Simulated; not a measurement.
# SnS3 at 2 levels of theory: results, times and hardware

The system is a crystal of composition SnS3. A relaxation of cell and atoms at the r²SCAN level (8 atoms, 6×10×4 k mesh) took 6.7 min, on 2 threads of an Arm Neoverse V2. Every run below took under ten minutes.

Starting cell: 8 atoms, space group P2_1/m, edges of 6.323, 3.613 and 8.473 Å, angles of 90°, 100.7° and 90°, 23.78 Å³ per atom. Relaxation of cell and atoms, computed with an electronic-structure code. Further output: fields on a grid. Settings: plane waves to 500 eV with PAW; a 6×10×4 k mesh; no spin polarisation. r²SCAN took 6.7 min on 2 threads of an Arm Neoverse V2. Result: relaxed volume 23.63 Å³/atom, no gap.

Starting cell: 8 atoms, space group P2_1/m, edges of 4.901, 3.441 and 9.353 Å, angles of 90°, 96.1° and 90°, 19.60 Å³ per atom. Relaxation of cell and atoms, run with an electronic-structure code. Settings: plane waves to 420 eV with PAW; a 4×6×2 k mesh; no spin polarisation. PBE took 84 s on 2 threads of an Intel Xeon 6975P-C (Granite Rapids). Result: relaxed volume 27.88 Å³/atom, no gap.

The r²SCAN run was launched with `dft run input.yaml --threads 2 --pin off --max-ram 5120MiB --backend cpu --events-out ev --progress --plain --runs-dir out`.

Times are wall-clock times, each measured once on a shared host, where other jobs can slow it. The times of the program are those of a development build of December 2026. The results hold for the settings shown, and need not be converged.
